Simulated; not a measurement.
# Timings for GaSi2H6O2F: LDA, CCSD(T) and more

GaSi2H6O2F (SMILES [F][Ga]([O][SiH3])[O][SiH3]) has 12 atoms, and is taken here as neutral and with spin multiplicity 1. A run at the CCSD(T)/def2-SVP level (140 basis functions) finished in 13 s, on 4 threads of an Intel Xeon Platinum 8488C (Sapphire Rapids). Every run below took under a minute.

Neighbour distances: Ga–F 1.73 Å, Ga–O 1.75 Å, Si–O 1.64 Å, Si–H 1.48 to 1.49 Å. Single points, computed with an electronic-structure code. Hardware for each run: 4 threads of an Intel Xeon Platinum 8488C (Sapphire Rapids).

| Method | Basis | Energy (hartree) | Correlation energy (hartree) | HOMO–LUMO gap (eV) | Dipole (D) | Wall time | Notes |
| --- | --- | --- | --- | --- | --- | --- | --- |
| LDA | def2-TZVPP (309 functions) | −2750.94594 | – | 4.59 | – | 1.9 s |  |
| revPBE-D4 | def2-TZVPP (309 functions) | −2757.71087 | – | 4.91 | – | 2.8 s |  |
| B97M-V | def2-TZVPP (309 functions) | −2757.44669 | – | 5.31 | – | 9.5 s |  |
| r²SCAN-D4 | def2-TZVPP (309 functions) | −2757.87338 | – | 5.48 | 1.57 | 6.0 s | also forces |
| HSE06-D4 | def2-TZVPP (309 functions) | −2757.26850 | – | 6.44 | – | 6.0 s |  |
| LC-ωPBE | def2-TZVPP (309 functions) | −2757.47458 | – | 12.28 | – | 3.7 s |  |
| PBE0-D4 | def2-TZVPP (309 functions) | −2757.29354 | – | 7.21 | – | 5.5 s |  |
| B2PLYP | def2-TZVPP (309 functions) | −2757.30079 | – | – | – | 7.5 s | 22 frozen orbitals |
| MP2 | def2-TZVPP (309 functions) | −2755.30064 | −1.18931 | – | – | 5.5 s | 22 frozen orbitals |
| RPA@PBE | def2-TZVPP (309 functions) | −2755.90665 | −1.90494 | – | – | 8.0 s | 22 frozen orbitals |
| CCSD(T) | def2-SVP (140 functions) | −2754.34306 | −1.01703 | – | – | 13 s | 22 frozen orbitals |

With matching settings and hardware, B2PLYP/def2-TZVPP took about 4.0 times as long as LDA/def2-TZVPP, MP2/def2-TZVPP about 2.9 times and RPA@PBE/def2-TZVPP about 4.2 times. No ratio to LDA/def2-TZVPP is drawn for r²SCAN-D4/def2-TZVPP or CCSD(T)/def2-SVP, since the runs differ in settings.

The CCSD(T)/def2-SVP run was launched with `dft run in.yaml --threads 4 --pin off --events-out ev --progress --plain --max-ram 11315MiB`.

Each time is the wall time of a single run on a host shared with other jobs, which makes it rough. The program was a development build of December 2026, and later builds may differ in speed. Unless noted, its times include a search for a lower state from other starts. The results hold for the settings shown, and need not be converged.
